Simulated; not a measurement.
# Timings for AlBSiHO: HF and r²SCAN

AlBSiHO (SMILES [BH]1[O]2->[Al]1[Si]2) has 5 atoms, and is taken here as neutral and with spin multiplicity 2. A run at the r²SCAN-D4/def2-SVP level (69 basis functions) took 3.3 s, on 1 thread of an Intel Xeon at 2.7 GHz. Every run below took under ten seconds.

Neighbour distances include: Al–Si 2.39 Å, Si–O 1.67 Å, Al–O 2.13 Å, Al–B 2.07 Å. Single points, run with an electronic-structure code. Settings: unrestricted. Hardware for each run: 1 thread of an Intel Xeon at 2.7 GHz.
- r²SCAN-D4 (def2-SVP, 69 functions; no search from other starts): 3.3 s; energy −632.19058 hartree
- HF (STO-3G, 29 functions): 0.73 s; energy −623.31529 hartree

No ratio is drawn from the two times, since the runs differ in settings.

The r²SCAN-D4/def2-SVP run was launched with `dft run input.yaml --threads 1 --pin off --max-ram 2610MiB --events-out events.jsonl --progress --plain --runs-dir runs`.

Each time is the wall time of a single run on a shared host, where other jobs can slow it. The times of the program are those of a development build of December 2026. Unless noted, its times include a search for a lower state from other starts. Results belong to these settings; their convergence is not shown here.
